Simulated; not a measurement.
# Timings for C3H4BCl2N: r²SCAN, CCSD(T) and more

C3H4BCl2N (SMILES C=NC=CB(Cl)Cl) has 11 atoms, and is taken here as neutral and with spin multiplicity 1. A run at the CCSD(T)/def2-SVP level (126 basis functions) took 25 s, on 2 threads of an Intel Xeon at 2.7 GHz. Every run below took under a minute.

Neighbour distances include: B–Cl 1.77 Å, C–N 1.27 to 1.36 Å, C–C 1.37 Å, B–C 1.53 Å. Single points, run with an electronic-structure code. Each one ran with 2 threads of an Intel Xeon at 2.7 GHz.
- MP2 (def2-TZVPP, 295 functions; 15 frozen orbitals): 18 s; energy −1115.35174 hartree, correlation energy −1.14551 hartree
- CCSD(T) (def2-SVP, 126 functions; 15 frozen orbitals): 25 s; energy −1114.66826 hartree, correlation energy −0.99014 hartree

No cost ratio is given, since the runs differ in settings.

Another geometry was used too. Neighbour distances include: B–Cl 1.73 to 1.74 Å, C–N 1.25 to 1.34 Å, C–C 1.36 Å, B–C 1.52 Å. Single point, computed with an electronic-structure code. Settings: def2-SVP (126 functions); no search from other starts. r²SCAN-D4 took 2.4 s on 2 threads of an Intel Xeon at 2.7 GHz. Result: energy −1116.16819 hartree.

The CCSD(T)/def2-SVP run was launched with `dft run input.yaml --threads 2 --pin off --max-ram 4350MiB --events-out events.jsonl --progress --plain --runs-dir runs`.

Times are wall-clock times, each measured once on a shared host, where other jobs can slow it. The times of the program are those of a development build of December 2026. Unless noted, its times include a search for a lower state from other starts. The results hold for the settings shown, and need not be converged.
